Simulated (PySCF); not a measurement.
# Timings for C3H4BCl: PBE, B3LYP and more

C3H4BCl (SMILES BC#CCCl) has 9 atoms, and is taken here as neutral and with spin multiplicity 1. An NMR calculation at the B3LYP/pcSseg-2 level (243 basis functions) took 20 s in PySCF, on 1 thread of an Arm Neoverse V2. Every run below took under a minute.

Neighbour distances include: C–Cl 1.80 Å, C–C 1.22 to 1.44 Å, B–C 1.50 Å, C–H 1.10 Å. NMR calculations, computed with PySCF 2.14.0 (with in-house routines). Settings: pcSseg-2 (243 functions); density fitting. Each one ran with 1 thread of an Arm Neoverse V2.
- KT2: 25 s; mean C shielding 81.6 ppm, mean H shielding 25.42 ppm, HOMO–LUMO gap 3.52 eV
- PBE: 25 s; mean C shielding 72.5 ppm, mean H shielding 25.32 ppm, HOMO–LUMO gap 3.48 eV
- B3LYP: 20 s; mean C shielding 76.4 ppm, mean H shielding 25.78 ppm, HOMO–LUMO gap 5.18 eV
- PBE0: 20 s; mean C shielding 81.4 ppm, mean H shielding 25.58 ppm, HOMO–LUMO gap 5.59 eV
- mPW1PW91: 20 s; mean C shielding 81.1 ppm, mean H shielding 25.67 ppm, HOMO–LUMO gap 5.62 eV

At the same numerical settings on the same kind of machine, PBE0 took about 0.80 times as long as PBE. A ratio under one can come from fewer iterations or a quieter host.

Times are wall-clock times, each measured once on a host shared with other jobs, which makes it rough. The results hold for the settings shown, and need not be converged.
